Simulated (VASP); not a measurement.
What PBE and r²SCAN cost for CsLi15O8

The system is a supercell of composition CsLi15O8. A run at the r²SCAN level (24 atoms, 4×4×4 k mesh) finished in 25 min in VASP, with 1 MPI rank on an Intel Xeon Platinum 8559C (Emerald Rapids).

Cell: 24 atoms, edges of 6.581 Å, angles of 60°, 8.40 Å³ per atom. Single points with forces and stress, run with VASP 6.6.1. Settings: a 4×4×4 k mesh; no spin polarisation.

Method  Basis                          Gap (eV)  Pressure (GPa)  Largest force (eV/Å)  Wall time  Hardware                                                Notes
PBE     PAW (Cs_sv, Li_sv, O), 520 eV  3.73      –               0.055                 3.1 min    1 MPI rank, Intel Xeon 6975P-C (Granite Rapids)
r²SCAN  PAW (Cs_sv, Li_sv, O), 720 eV  4.46      15.2            0.144                 25 min     1 MPI rank, Intel Xeon Platinum 8559C (Emerald Rapids)  also field gradients

No ratio is drawn from the two times, since the runs differ in hardware and settings. The time of r²SCAN includes a first step with PBE, which took 4.7 min. A busy host probably lengthened the runs of PBE and r²SCAN.

Each step of the r²SCAN run was launched with:
    mpirun -np 1 vasp_std > vasp.out

Each time is the wall time of a single run on a host shared with other jobs, which makes it rough. Gaps lie between the cell's highest filled and lowest empty level on the k mesh. Results belong to these settings; their convergence is not shown here.
